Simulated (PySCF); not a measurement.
C6H10Se at 2 levels of theory: results, times and hardware

C6H10Se (SMILES CCC1C=C[Se]C1) has 17 atoms, and is taken here as neutral and with spin multiplicity 1. An NMR calculation at the PBE0/pcSseg-1 level (193 basis functions) finished in 31 s in PySCF, on 1 thread of an Intel Xeon Platinum 8488C (Sapphire Rapids). Every run below took under a minute.

Neighbour distances: C–Se 1.89 to 1.98 Å, C–C 1.32 to 1.54 Å, C–H 1.08 to 1.10 Å. NMR calculations, run with PySCF 2.14.0 (with in-house routines). Settings: pcSseg-1 (193 functions); density fitting.

Method  Mean C shielding (ppm)  Mean H shielding (ppm)  HOMO–LUMO gap (eV)  Wall time  Hardware                                               Notes
B97-D   114.8                   28.87                   3.90                26 s       1 thread, Arm Neoverse V1                              continuum solvent, dichloromethane
PBE0    119.5                   28.89                   5.77                31 s       1 thread, Intel Xeon Platinum 8488C (Sapphire Rapids)  also field gradients

No ratio is drawn from the two times, since the runs differ in hardware and settings.

Each time is the wall time of a single run on a host shared with other jobs, which makes it rough. The results hold for the settings shown, and need not be converged.
